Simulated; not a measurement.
# Timings for W23CuSe48: PBE, HSE06 and more

The system is a supercell of composition W23CuSe48 with a charge of −2 per cell. A run at the HSE06 level (72 atoms, 1×1×1 shifted k mesh) finished in 3.5 min, on one NVIDIA H100 GPU and 4 threads of an AMD EPYC 7R13 (Zen 3), building on an earlier run. Every run below took under five minutes.

Cell: 72 atoms, edges of 11.258, 11.258 and 12.826 Å, angles of 90°, 90° and 120°, 19.55 Å³ per atom. Single points with forces, run with an electronic-structure code. Settings: spin-polarised; total moment held. Each run used one NVIDIA H100 GPU and 4 threads of an AMD EPYC 7R13 (Zen 3).
- PBE (plane waves to 420 eV with PAW (an earlier set); 1×1×1 shifted mesh; started from an earlier run): 13 s; gap 0.18 eV, largest force 0.022 eV/Å, net moment 1.00 μB
- r²SCAN (plane waves to 500 eV with PAW (an earlier set); 2×2×2 shifted mesh): 87 s; gap 0.32 eV, largest force 0.416 eV/Å, net moment 1.00 μB
- HSE06 (plane waves to 420 eV with PAW (an earlier set); 1×1×1 shifted mesh; started from an earlier run; also populations, field gradients and analysis of states): 3.5 min; largest force 0.600 eV/Å

No ratio to PBE is drawn for r²SCAN or HSE06, since the runs differ in settings. At one k point in this cell, the results of HSE06 may be off.

Times are wall-clock times, each measured once on a host shared with other jobs, which makes it rough. Other jobs may have used the GPU too. The times of the program are those of a development build of December 2026. With spin, its times can include a search for a lower state. Gaps lie between the cell's highest filled and lowest empty level on the k mesh. Some runs may not have reached the lowest state. Results belong to these settings; their convergence is not shown here.
